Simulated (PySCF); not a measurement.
# The cost of calculations on C3H3N2

C3H3N2 (SMILES [c]1c[nH]cn1) has 8 atoms, and is taken here as neutral and with spin multiplicity 2. A run at the HSE06/def2-TZVP level (173 basis functions) needed 19 s in PySCF, on 1 thread of an Arm Neoverse V2. Every run below took under a minute.

Neighbour distances: C–N 1.32 to 1.38 Å, C–C 1.37 Å, N–H 1.01 Å, C–H 1.09 Å. Single points, computed with PySCF 2.14.0 (with in-house routines). Settings: def2-TZVP (173 functions); unrestricted; density fitting. Each one ran with 1 thread of an Arm Neoverse V2.

| Method | Energy (hartree) | Dipole (D) | Wall time |
| --- | --- | --- | --- |
| BLYP-D3(BJ) | −225.55492 | 4.22 | 14 s |
| BP86-D3(BJ) | −225.62469 | 4.25 | 14 s |
| r²SCAN-D3(BJ) | −225.49100 | 4.27 | 36 s |
| HF | −224.24347 | 4.28 | 4.5 s |
| HSE06 | −225.37026 | 4.31 | 19 s |
| PBE0-D3(BJ) | −225.35571 | 4.31 | 12 s |
| ωB97X-D3(BJ) | −225.68740 | 4.39 | 13 s |

At the same numerical settings on the same kind of machine, PBE0-D3(BJ) took about 0.89 times as long as BLYP-D3(BJ). A ratio under one can come from fewer iterations or a quieter host. No ratio to BLYP-D3(BJ) is drawn for r²SCAN-D3(BJ), since the runs differ in settings. ⟨S²⟩ of the unrestricted determinant reaches 0.93, against 0.75 for a pure spin state.

Times are wall-clock times, each measured once on a host shared with other jobs, which makes it rough. Results belong to these settings; their convergence is not shown here.
